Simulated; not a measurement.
C2H6ClSc: results and run times by method

C2H6ClSc has 10 atoms, and is taken here with a charge of +1 and with spin multiplicity 2. A run at the PBE0/def2-TZVPD level (222 basis functions) finished in 16 s, on 2 threads of an Arm Neoverse V2.

Neighbour distances: Sc–Cl 2.32 Å, Sc–C 2.16 Å, C–H 1.10 Å. Single points with forces, computed with an electronic-structure code. Each one ran with 4 threads of an Arm Neoverse V2.

Method  Basis                        Energy (hartree)  Wall time  Notes
BLYP    cc-pVTZ-DK (246 functions)   −1305.54038       16 s       restricted open-shell; density fitting
B97M-V  aug-cc-pVDZ (186 functions)  −1300.18655       51 s       unrestricted

No ratio is drawn from the two times, since the runs differ in settings.

Another geometry was used too. Neighbour distances: Sc–Cl 2.30 Å, Sc–C 2.16 Å, C–H 1.11 Å. Single point, run with an electronic-structure code. Settings: def2-TZVPD (222 functions); unrestricted. PBE0 took 16 s on 2 threads of an Arm Neoverse V2. Result: energy −1300.06188 hartree.

The PBE0/def2-TZVPD run was launched with:
    dft run input.yaml --threads 2 --pin off --max-ram 5220MiB --events-out events.jsonl --progress --plain --runs-dir runs

Times are wall-clock times, each measured once on a shared host, where other jobs can slow it. The times of the program are those of a development build of December 2026. Unless noted, its times include a search for a lower state from other starts. Results belong to these settings; their convergence is not shown here.
